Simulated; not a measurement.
# How long does CCSD(T) take for C2H5LiMg?

C2H5LiMg has 9 atoms, and is taken here as neutral and with spin multiplicity 1. A run at the CCSD(T)/def2-TZVPP level (183 basis functions) finished in 68 s, on 2 threads of an Arm Neoverse V1. Every run below took under five minutes.

Neighbour distances: Mg–C 2.04 to 2.18 Å, Li–Mg 2.51 Å, Li–C 2.03 to 2.45 Å, C–H 1.10 to 1.11 Å. Single points, run with an electronic-structure code. Settings: def2-TZVPP (183 functions). Each run used 2 threads of an Arm Neoverse V1.
- PBE-D4: 2.1 s; energy −286.53292 hartree
- r²SCAN-D4: 3.9 s; energy −286.70715 hartree
- B3LYP-D4: 2.7 s; energy −286.83594 hartree
- PBE0-D4: 2.7 s; energy −286.56403 hartree, HOMO–LUMO gap 2.97 eV
- ωB97M-V: 9.5 s; energy −286.71547 hartree
- CCSD(T) (3 frozen orbitals): 68 s; energy −286.33484 hartree, correlation energy −0.68271 hartree

With matching settings and hardware, r²SCAN-D4 took about 1.9 times as long as PBE-D4, ωB97M-V about 4.5 times and CCSD(T) about 32 times.

The CCSD(T) run was launched with `dft run in.yaml --threads 2 --pin off --events-out ev --progress --plain --max-ram 4352MiB`.

Times are wall-clock times, each measured once on a host shared with other jobs, which makes it rough. The program was a development build of December 2026, and later builds may differ in speed. Unless noted, its times include a search for a lower state from other starts. The results hold for the settings shown, and need not be converged.
